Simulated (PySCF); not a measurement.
# C3H4BO2S2 at 2 levels of theory: results, times and hardware

C3H4BO2S2 (SMILES OB(O)[c+]1sccs1) has 12 atoms, and is taken here with a charge of +1 and with spin multiplicity 1. An NMR calculation at the PBE0/pcSseg-1 level (170 basis functions) finished in 20 s in PySCF, on 1 thread of an Arm Neoverse V1. Every run below took under five minutes.

Neighbour distances include: C–S 1.69 to 1.72 Å, B–O 1.33 Å, C–C 1.35 Å, B–C 1.60 Å. NMR calculations, computed with PySCF 2.14.0 (with in-house routines). Settings: density fitting. Each one ran with 1 thread of an Arm Neoverse V1.

| Method | Basis | Mean C shielding (ppm) | Mean H shielding (ppm) | HOMO–LUMO gap (eV) | Wall time | Notes |
| --- | --- | --- | --- | --- | --- | --- |
| BLYP | aug-cc-pVDZ (228 functions) | 26.5 | 24.89 | 3.64 | 76 s |  |
| PBE0 | pcSseg-1 (170 functions) | 10.2 | 24.30 | 5.49 | 20 s | also field gradients |

No cost ratio is given, since the runs differ in settings.

Times are wall-clock times, each measured once on a host shared with other jobs, which makes it rough. Results belong to these settings; their convergence is not shown here.
